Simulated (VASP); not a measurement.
# The cost of calculations on AuAg

The system is a crystal of composition AuAg. A run at the r²SCAN level (4 atoms, 13×13×13 k mesh) finished in 5.0 min in VASP, with 1 MPI rank on an AMD EPYC (Zen 5).

Cell: 4 atoms, space group Fd-3m, edges of 4.007 Å, angles of 60°, 11.38 Å³ per atom. Single points, computed with VASP 6.6.1. Settings: no spin polarisation.

| Method | Basis | k mesh | Gap (eV) | Pressure (GPa) | Wall time | Hardware |
| --- | --- | --- | --- | --- | --- | --- |
| PBE | PAW (Ag, Au), 520 eV | 8×8×8 | none | 186.7 | 25 s | 1 MPI rank, Intel Xeon 6975P-C (Granite Rapids) |
| r²SCAN | PAW (Ag, Au), 550 eV | 13×13×13 | none | 184.6 | 5.0 min | 1 MPI rank, AMD EPYC (Zen 5) |

No cost ratio is given, since the runs differ in hardware and settings. The time of r²SCAN includes a first step with PBE, which took 68 s.

Each step of the r²SCAN run was launched with `mpirun -np 1 vasp_std > vasp.out`.

Times are wall-clock times, each measured once on a shared host, where other jobs can slow it. Results belong to these settings; their convergence is not shown here.
